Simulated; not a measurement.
# What PBE and CCSD(T) cost for CH5NOSn

CH5NOSn has 9 atoms, and is taken here as neutral and with spin multiplicity 1. A run at the CCSD(T)/def2-TZVPP level (213 basis functions) took 1.7 min, on 4 threads of an Arm Neoverse V1.

Neighbour distances include: Sn–O 2.50 Å, Sn–N 2.06 Å, C–O 1.21 Å, Sn–H 1.78 Å. Single points, run with an electronic-structure code. Settings: core potential. Each run used 4 threads of an Arm Neoverse V1.

| Method | Basis | Energy (hartree) | Correlation energy (hartree) | HOMO–LUMO gap (eV) | Dipole (D) | Wall time | Notes |
| --- | --- | --- | --- | --- | --- | --- | --- |
| PBE-D4 | def2-TZVPP (213 functions) | −385.24851 | – | 1.79 | 3.04 | 1.9 s | also forces |
| r²SCAN-D4 | def2-TZVPP (213 functions) | −385.43020 | – | 2.22 | 3.19 | 3.9 s | also forces |
| B3LYP-D4 | def2-TZVPP (213 functions) | −385.53684 | – | 3.52 | 3.12 | 3.2 s | also forces |
| PBE0-D4 | def2-TZVPP (213 functions) | −385.25595 | – | 3.95 | – | 2.1 s |  |
| ωB97X-V | def2-TZVPP (213 functions) | −385.36510 | – | 8.56 | – | 6.0 s |  |
| B2PLYP | def2-TZVPP (213 functions) | −385.10794 | – | – | – | 4.4 s | 7 frozen orbitals |
| MP2 | def2-QZVPP (403 functions) | −384.69620 | −1.19278 | – | – | 15 s | 7 frozen orbitals |
| CCSD(T) | def2-TZVPP (213 functions) | −384.47932 | −0.98594 | – | – | 1.7 min | 7 frozen orbitals |

On like hardware and at like settings, r²SCAN-D4/def2-TZVPP took about 2.0 times as long as PBE-D4/def2-TZVPP, and B3LYP-D4/def2-TZVPP about 1.6 times. No ratio to PBE-D4/def2-TZVPP is drawn for the other higher levels, since the runs differ in settings.

The CCSD(T)/def2-TZVPP run was launched with `dft run in.yaml --threads 4 --pin off --events-out ev --progress --plain --max-ram 10444MiB`.

Times are wall-clock times, each measured once on a shared host, where other jobs can slow it. The program was a development build of December 2026, and later builds may differ in speed. Unless noted, its times include a search for a lower state from other starts. Results belong to these settings; their convergence is not shown here.
